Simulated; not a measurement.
# What PBE and B3LYP cost for GeH6O4

GeH6O4 has 11 atoms, and is taken here as neutral and with spin multiplicity 1. A geometry optimisation at the B3LYP/def2-SVP level (118 basis functions) needed 51 s, on 4 threads of an Arm Neoverse V2.

Neighbour distances at the start: Ge–O 1.77 to 1.78 Å, Ge–H 1.55 Å, O–H 0.97 to 0.99 Å. No bond of normal length joins GeH4O3 and H2O, which come within 1.87 Å. Geometry optimisation, computed with an electronic-structure code. Settings: def2-SVP (118 functions). B3LYP took 51 s on 4 threads of an Arm Neoverse V2. Result: energy −2381.13735 hartree, dipole 2.04 D.

Neighbour distances at the start: Ge–O 1.78 to 1.80 Å, Ge–H 1.55 Å, O–H 0.98 to 0.99 Å. No bond of normal length joins GeH4O3 and H2O, which come within 1.87 Å. Geometry optimisation, run with an electronic-structure code. Settings: def2-SVP (118 functions). PBE-D4 took 11 s on 4 threads of an Arm Neoverse V2. Result: energy −2380.45056 hartree, dipole 2.75 D.

The B3LYP run was launched with `dft run input.yaml --threads 4 --pin off --max-ram 5120MiB --backend cpu --events-out ev --progress --plain --runs-dir out`.

Times are wall-clock times, each measured once on a shared host, where other jobs can slow it. The program was a development build of December 2026, and later builds may differ in speed. Unless noted, its times include a search for a lower state from other starts. The results hold for the settings shown, and need not be converged.
